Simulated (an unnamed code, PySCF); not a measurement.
C4H10Ge at 4 levels of theory: results, times and hardware

C4H10Ge (SMILES CC1C[CH]1[GeH3]) has 15 atoms, and is taken here as neutral and with spin multiplicity 1. A run at the CCSD(T)/def2-SVP level (138 basis functions) needed 19 s in the unnamed code, on 2 threads of an Intel Xeon 6975P-C (Granite Rapids).

Neighbour distances: Ge–C 1.95 Å, C–C 1.51 to 1.52 Å, Ge–H 1.55 Å, C–H 1.10 to 1.11 Å. Single points, run with the unnamed code. Each run used 2 threads of an Intel Xeon 6975P-C (Granite Rapids).

Method   Basis                       Energy (hartree)  Correlation energy (hartree)  Wall time  Notes
MP2      def2-TZVPP (312 functions)  −2233.62797       −0.95319                      11 s       13 frozen orbitals
CCSD(T)  def2-SVP (138 functions)    −2233.13042       −0.88550                      19 s       13 frozen orbitals

No ratio is drawn from the two times, since the runs differ in settings.

Another geometry was used too. Neighbour distances: Ge–C 1.94 Å, C–C 1.50 to 1.51 Å, Ge–H 1.54 Å, C–H 1.09 to 1.10 Å. TDDFT calculation with polarisability, computed with PySCF 2.14.0 (with in-house routines). Settings: def2-SVPD (198 functions); density fitting; continuum solvent, dichloromethane; B3LYP (6 singlets). Result: lowest singlet excitation 7.00 eV, HOMO–LUMO gap 7.82 eV.

Another geometry was used too. Neighbour distances: Ge–C 1.95 Å, C–C 1.49 to 1.51 Å, Ge–H 1.50 Å, C–H 1.08 to 1.09 Å. Single point, run with the unnamed code. Settings: def2-SVP (138 functions); no search from other starts. r²SCAN-D4 took 1.9 s on 4 threads of an Arm Neoverse V1. Result: energy −2234.92368 hartree.

The CCSD(T)/def2-SVP run was launched with:
    dft run input.yaml --threads 2 --pin off --max-ram 5220MiB --events-out events.jsonl --progress --plain --runs-dir runs

Each time is the wall time of a single run on a host shared with other jobs, which makes it rough. The times of the unnamed code are those of a development build of December 2026. Unless noted, its times include a search for a lower state from other starts. Results belong to these settings; their convergence is not shown here.
